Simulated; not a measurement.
# How long does PBE0 take for CHF2Ge?

CHF2Ge (SMILES F[CH]=[Ge-][F]) has 5 atoms, and is taken here with a charge of −1 and with spin multiplicity 3, which need not be its ground state. A run at the PBE0/def2-TZVPD level (180 basis functions) took 9.0 s, on 2 threads of an Intel Xeon Platinum 8259CL (Cascade Lake). Every run below took under ten seconds.

Neighbour distances: Ge–F 1.86 Å, Ge–C 1.85 Å, C–F 1.40 Å, C–H 1.11 Å. Single point, run with an electronic-structure code. Settings: def2-TZVPD (180 functions); unrestricted. PBE0 took 9.0 s on 2 threads of an Intel Xeon Platinum 8259CL (Cascade Lake). Result: energy −2314.95201 hartree.

Another geometry was used too. Neighbour distances: Ge–F 1.99 Å, Ge–C 1.84 Å, C–F 1.42 Å, C–H 1.10 Å. Single point, computed with an electronic-structure code. Settings: def2-SVPD (112 functions); unrestricted; no search from other starts. r²SCAN-D4 took 3.0 s on 2 threads of an Intel Xeon Platinum 8259CL (Cascade Lake). Result: energy −2314.79730 hartree.

The highest filled level lies above zero in at least one run, where the extra charge is then held only by the finite basis.

The PBE0/def2-TZVPD run was launched with `dft run input.yaml --threads 2 --pin off --max-ram 4350MiB --events-out events.jsonl --progress --plain --runs-dir runs`.

Times are wall-clock times, each measured once on a host shared with other jobs, which makes it rough. The program was a development build of December 2026, and later builds may differ in speed. Unless noted, its times include a search for a lower state from other starts. Results belong to these settings; their convergence is not shown here.
